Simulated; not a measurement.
# C12H10Cl2Si: results and run times by method

C12H10Cl2Si has 25 atoms, and is taken here with a charge of +1 and with spin multiplicity 2. A run at the PBE0-D4/def2-SVP level (272 basis functions) finished in 43 s, on 4 threads of an Arm Neoverse V2.

Neighbour distances: Si–Cl 2.09 Å, Si–C 1.88 Å, C–C 1.40 to 1.41 Å, C–H 1.10 Å. Single points, computed with an electronic-structure code. Settings: def2-SVP (272 functions); unrestricted; no search from other starts. Each run used 4 threads of an Arm Neoverse V2.

| Method | Energy (hartree) | Wall time | Notes |
| --- | --- | --- | --- |
| PBE-D4 | −1671.20798 | 30 s | started from an earlier run |
| PBE0-D4 | −1671.34544 | 43 s |  |

No ratio is drawn from the two times, since the runs differ in settings.

The PBE0-D4 run was launched with `dft run in.yaml --threads 4 --pin off --events-out ev --progress --plain --max-ram 6963MiB`.

Each time is the wall time of a single run on a host shared with other jobs, which makes it rough. The program was a development build of December 2026, and later builds may differ in speed. The results hold for the settings shown, and need not be converged.
